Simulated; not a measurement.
# The cost of calculations on Zn2Br4

Zn2Br4 has 6 atoms, and is taken here with a charge of +1 and with spin multiplicity 2. A run at the RPA@PBE/def2-SVP level (190 basis functions) finished in 13 s, on 4 threads of an Arm Neoverse V2, building on an earlier run.

Neighbour distances: Zn–Br 2.38 to 2.45 Å, Zn–Zn 2.66 Å. Single points, run with an electronic-structure code. Settings: def2-SVP (190 functions); unrestricted; started from an earlier run. Each one ran with 4 threads of an Arm Neoverse V2.

| Method | Energy (hartree) | Correlation energy (hartree) | Wall time | Notes |
| --- | --- | --- | --- | --- |
| PBE-D4 | −13851.48373 | – | 18 s |  |
| r²SCAN-D4 | −13853.51759 | – | 17 s | no search from other starts |
| HSE06-D4 | −13851.90957 | – | 15 s | no search from other starts |
| PBE0-D4 | −13851.89330 | – | 16 s | no search from other starts |
| PBE-QIDH | −13849.95460 | – | 25 s | 54 frozen orbitals; no search from other starts |
| MP2 | −13844.96337 | −1.50060 | 18 s | 54 frozen orbitals; no search from other starts |
| RPA@PBE | −13845.40966 | −2.04049 | 13 s | 54 frozen orbitals; no search from other starts |

No ratio to PBE-D4 is drawn for the higher levels, since the runs differ in settings.

The RPA@PBE run was launched with `dft run in.yaml --threads 4 --pin off --events-out ev --progress --plain --max-ram 4787MiB`.

Each time is the wall time of a single run on a host shared with other jobs, which makes it rough. The times of the program are those of a development build of December 2026. Unless noted, its times include a search for a lower state from other starts. The results hold for the settings shown, and need not be converged.
